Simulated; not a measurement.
# What PBE and B2PLYP cost for AsHO

AsHO has 3 atoms, and is taken here with a charge of +1 and with spin multiplicity 4, which need not be its ground state. A run at the B2PLYP/def2-QZVPP level (176 basis functions) needed 62 s, on 1 thread of an Arm Neoverse V1. Every run below took under five minutes.

Neighbour distances: As–O 1.78 Å, O–H 0.96 Å. Single points, computed with an electronic-structure code. Settings: def2-QZVPP (176 functions); unrestricted. Hardware for each run: 1 thread of an Arm Neoverse V1.

| Method | Energy (hartree) | Wall time | Notes |
| --- | --- | --- | --- |
| BLYP | −2311.34775 | 24 s |  |
| PBE | −2310.88857 | 27 s |  |
| B97M-V | −2310.85901 | 1.9 min |  |
| r²SCAN | −2311.25360 | 69 s |  |
| HF | −2309.33678 | 25 s |  |
| B3LYP | −2311.33985 | 34 s |  |
| PBE0 | −2310.94828 | 36 s |  |
| ωB97M-V | −2311.15030 | 60 s |  |
| B2PLYP | −2310.84243 | 62 s | 15 frozen orbitals |

No ratio to PBE is drawn for the higher levels, because of searches for a lower state.

The B2PLYP run was launched with `dft run in.yaml --threads 1 --pin off --events-out ev --progress --plain --max-ram 2393MiB`.

Each time is the wall time of a single run on a shared host, where other jobs can slow it. The program was a development build of December 2026, and later builds may differ in speed. Unless noted, its times include a search for a lower state from other starts. Results belong to these settings; their convergence is not shown here.
